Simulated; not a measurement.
How long does CCSD(T) take for C5H9ClO2?

C5H9ClO2 (SMILES CC(C)(Cl)CC(=O)O) has 17 atoms, and is taken here as neutral and with spin multiplicity 1. A run at the CCSD(T)/def2-SVP level (161 basis functions) took 68 s, on 4 threads of an Arm Neoverse V1.

Neighbour distances include: C–Cl 1.85 Å, C–O 1.21 to 1.35 Å, C–C 1.51 to 1.53 Å, O–H 0.97 Å. Single points, computed with an electronic-structure code. Each one ran with 4 threads of an Arm Neoverse V1.

Method   Basis                       Energy (hartree)  Correlation energy (hartree)  HOMO–LUMO gap (eV)  Dipole (D)  Wall time  Notes
PBE0     def2-SVPD (245 functions)   −805.72325        –                             8.06                1.78        9.9 s      also forces
MP2      def2-TZVPP (385 functions)  −805.49592        −1.50856                      –                   –           15 s       12 frozen orbitals
CCSD(T)  def2-SVP (161 functions)    −804.74140        −1.30772                      –                   –           68 s       12 frozen orbitals

No ratio to PBE0/def2-SVPD is drawn for MP2/def2-TZVPP or CCSD(T)/def2-SVP, since the runs differ in settings.

Another geometry was used too. Neighbour distances include: C–Cl 1.81 Å, C–O 1.20 to 1.33 Å, C–C 1.51 to 1.54 Å, O–H 0.97 Å. Single point, computed with an electronic-structure code. Settings: def2-SVP (161 functions); no search from other starts. r²SCAN-D4 took 2.5 s on 4 threads of an Arm Neoverse V1. Result: energy −806.01171 hartree.

The CCSD(T)/def2-SVP run was launched with:
    dft run input.yaml --threads 4 --pin off --max-ram 7830MiB --events-out events.jsonl --progress --plain --runs-dir runs

Times are wall-clock times, each measured once on a host shared with other jobs, which makes it rough. The times of the program are those of a development build of December 2026. Unless noted, its times include a search for a lower state from other starts. The results hold for the settings shown, and need not be converged.
